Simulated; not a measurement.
CH6BN at 5 levels of theory: results, times and hardware

CH6BN has 9 atoms, and is taken here with a charge of +1 and with spin multiplicity 2. A run at the MP2/def2-TZVP level (129 basis functions) needed 2.0 s, on 1 thread of an Arm Neoverse V1.

Neighbour distances include: B–N 1.44 Å, B–C 1.55 Å, N–H 1.03 Å, C–H 1.10 to 1.12 Å. Single points, run with an electronic-structure code. Settings: def2-TZVP (129 functions); unrestricted. Each run used 1 thread of an Arm Neoverse V1.

Method  Energy (hartree)  Correlation energy (hartree)  Wall time  Notes
PBE     −120.87775        –                             3.9 s
r²SCAN  −120.97497        –                             8.1 s
HF      −120.26319        –                             1.3 s
B3LYP   −121.05953        –                             4.5 s
MP2     −120.69407        −0.43088                      2.0 s      3 frozen orbitals

No ratio to PBE is drawn for r²SCAN, B3LYP or MP2, because of searches for a lower state.

The MP2 run was launched with:
    dft run run.yaml --threads 1 --pin off --max-ram 3480MiB --events-out events.jsonl --progress --plain --runs-dir runs

Each time is the wall time of a single run on a host shared with other jobs, which makes it rough. The times of the program are those of a development build of December 2026. Unless noted, its times include a search for a lower state from other starts. Results belong to these settings; their convergence is not shown here.
